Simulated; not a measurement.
# How long does CCSD(T) take for CH3BCu?

CH3BCu (SMILES C[B+][Cu]) has 6 atoms, and is taken here with a charge of +1 and with spin multiplicity 1. A run at the CCSD(T)/def2-TZVP level (125 basis functions) finished in 23 s, on 2 threads of an Arm Neoverse V1. Every run below took under a minute.

Neighbour distances: Cu–B 1.90 Å, B–C 1.48 Å, C–H 1.10 Å. Single points, computed with an electronic-structure code. Hardware for each run: 2 threads of an Arm Neoverse V1.

| Method | Basis | Energy (hartree) | Correlation energy (hartree) | HOMO–LUMO gap (eV) | Wall time | Notes |
| --- | --- | --- | --- | --- | --- | --- |
| PBE0 | def2-TZVPD (149 functions) | −1704.66857 | – | 5.78 | 3.3 s | also forces |
| CCSD(T) | def2-TZVP (125 functions) | −1703.85143 | −0.87051 | – | 23 s | 7 frozen orbitals |

No ratio is drawn from the two times, since the runs differ in settings.

Another geometry was used too. Neighbour distances: Cu–B 1.93 Å, B–C 1.46 Å, C–H 1.10 Å. Single point, run with an electronic-structure code. Settings: def2-SVP (74 functions); no search from other starts. r²SCAN-D4 took 1.5 s on 2 threads of an Arm Neoverse V1. Result: energy −1704.62968 hartree.

The CCSD(T)/def2-TZVP run was launched with `dft run input.yaml --threads 2 --pin off --max-ram 4350MiB --events-out events.jsonl --progress --plain --runs-dir runs`.

Times are wall-clock times, each measured once on a host shared with other jobs, which makes it rough. The times of the program are those of a development build of December 2026. Unless noted, its times include a search for a lower state from other starts. Results belong to these settings; their convergence is not shown here.
